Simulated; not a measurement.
How long does HSE06 take for LiGaSe2?

The system is a crystal of composition LiGaSe2. A run at the HSE06 level (4 atoms, 4×4×4 k mesh) needed 54 s, on 4 threads of an Arm Neoverse V1. Every run below took under a minute.

Cell: 4 atoms, space group C222, edges of 3.908, 3.908 and 6.030 Å, angles of 90°, 90° and 91.3°, 23.02 Å³ per atom. Single points with forces, stress and bands on a path, run with an electronic-structure code. Settings: no spin polarisation. Each run used 4 threads of an Arm Neoverse V1.

Method  Basis        k mesh  Gap (eV)  Pressure (GPa)  Largest force (eV/Å)  Wall time  Notes
PBE     PAW, 420 eV  6×6×4   1.33      1.7             0.245                 3.5 s
r²SCAN  PAW, 500 eV  6×6×4   1.78      0.0             0.000                 8.0 s      also fields on a grid
HSE06   PAW, 420 eV  4×4×4   2.31      0.3             0.007                 54 s

No ratio to PBE is drawn for r²SCAN or HSE06, since the runs differ in settings.

The HSE06 run was launched with:
    dft run input.yaml --threads 4 --pin off --max-ram 3686MiB --backend cpu --events-out ev --progress --plain --runs-dir out

Times are wall-clock times, each measured once on a host shared with other jobs, which makes it rough. The times of the program are those of a development build of December 2026. Gaps are read on the k mesh, which can miss the band edges. Results belong to these settings; their convergence is not shown here.
